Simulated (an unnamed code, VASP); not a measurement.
# What PBE and HSE06 cost for Al4As3N

The system is a crystal of composition Al4As3N. A run at the HSE06 level (8 atoms, 6×6×2 k mesh) needed 2.6 min in the unnamed code, on 4 threads of an Arm Neoverse V1.

Cell: 8 atoms, space group P3m1, edges of 3.804, 3.804 and 12.428 Å, angles of 90°, 90° and 120°, 19.47 Å³ per atom. Single points with forces, stress and bands on a path, computed with the unnamed code. Settings: no spin polarisation. Each one ran with 4 threads of an Arm Neoverse V1.

| Method | Basis | k mesh | Gap (eV) | Pressure (GPa) | Largest force (eV/Å) | Wall time | Notes |
| --- | --- | --- | --- | --- | --- | --- | --- |
| PBE | PAW, 420 eV | 12×12×2 | none | 2.3 | 0.235 | 14 s |  |
| r²SCAN | PAW, 500 eV | 12×12×2 | 0.21 | 0.0 | 0.000 | 15 s | also fields on a grid |
| HSE06 | PAW, 420 eV | 6×6×2 | 0.46 | 0.1 | 0.073 | 2.6 min | also fields on a grid |

No ratio to PBE is drawn for r²SCAN or HSE06, since the runs differ in settings.

Starting cell: 8 atoms, space group P3m1, edges of 3.837, 3.837 and 12.536 Å, angles of 90°, 90° and 120°, 19.97 Å³ per atom. Relaxation of cell and atoms, run with VASP 6.6.1. Settings: plane waves to 660 eV with PAW (Al, As, N); a 12×12×2 k mesh; no spin polarisation. Result: relaxed volume 19.46 Å³/atom, gap 0.21 eV.

The HSE06 run was launched with `dft run input.yaml --threads 4 --pin off --max-ram 6451MiB --backend cpu --events-out ev --progress --plain --runs-dir out`.

Times are wall-clock times, each measured once on a host shared with other jobs, which makes it rough. The unnamed code was a development build of December 2026, and later builds may differ in speed. Gaps are read on the k mesh, which can miss the band edges. Results belong to these settings; their convergence is not shown here.
